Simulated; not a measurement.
# How long does B3LYP take for C8H15NSi?

C8H15NSi has 25 atoms, and is taken here with a charge of +1 and with spin multiplicity 2. A run at the B3LYP-D4/def2-TZVP level (406 basis functions) needed 6.0 s, on one NVIDIA H100 GPU and 2 threads of an AMD EPYC 7R13 (Zen 3), building on an earlier run. Every run below took under ten seconds.

Neighbour distances include: Si–N 1.76 Å, Si–C 1.88 Å, C–N 1.45 Å, C–C 1.35 Å. Single points, run with an electronic-structure code. Settings: def2-TZVP (406 functions); unrestricted; no search from other starts; density fitting. Hardware for each run: one NVIDIA H100 GPU and 2 threads of an AMD EPYC 7R13 (Zen 3).
- PBE-D4 (started from an earlier run): 7.0 s; energy −657.31307 hartree
- B3LYP-D4 (started from an earlier run): 6.0 s; energy −658.00895 hartree
- PBE0-D4: 8.0 s; energy −657.37790 hartree

No ratio to PBE-D4 is drawn for B3LYP-D4 or PBE0-D4, because of different settings or a start from an earlier run.

The B3LYP-D4 run was launched with `dft run in.yaml --threads 2 --pin off --events-out ev --progress --plain --max-ram 22528MiB --backend cuda --devices 0, --max-vram 18GiB`.

Each time is the wall time of a single run on a host shared with other jobs, which makes it rough. Other jobs may have used the GPU too. The program was a development build of December 2026, and later builds may differ in speed. Results belong to these settings; their convergence is not shown here.
